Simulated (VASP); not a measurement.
# K2Se2O7 at 3 levels of theory: results, times and hardware

The system is a periodic cell of composition K2Se2O7. A run at the r²SCAN level (22 atoms, 4×4×3 k mesh) finished in 37 min in VASP, with 1 MPI rank on an Intel Xeon.

Cell: 22 atoms, space group C2/c, edges of 7.441, 7.441 and 7.490 Å, angles of 92.9°, 92.9° and 60.9°, 16.44 Å³ per atom. Single points with forces, stress and field gradients, run with VASP 6.6.1. Settings: plane waves to 520 eV with PAW (K_sv, O, Se); a 4×4×3 k mesh; no spin polarisation.

| Method | Gap (eV) | Pressure (GPa) | Largest force (eV/Å) | Wall time | Hardware |
| --- | --- | --- | --- | --- | --- |
| LDA | 3.13 | −1.5 | 0.239 | 18 min | 1 MPI rank, Intel Xeon Platinum 8259CL (Cascade Lake) |
| PBE | 3.32 | 4.7 | 0.811 | 32 min | 1 MPI rank, Intel Xeon Platinum 8259CL (Cascade Lake) |
| r²SCAN | 3.90 | 0.1 | 0.037 | 37 min | 1 MPI rank, Intel Xeon |

No ratio to PBE is drawn for r²SCAN, since the runs differ in hardware. The gap is 0.58 eV wider with r²SCAN than with PBE. The time of r²SCAN includes a first step with PBE, which took 11 min.

Each step of the r²SCAN run was launched with `mpirun -np 1 vasp_std > vasp.out`.

Each time is the wall time of a single run on a shared host, where other jobs can slow it. Gaps are read on the k mesh, which can miss the band edges. Results belong to these settings; their convergence is not shown here.
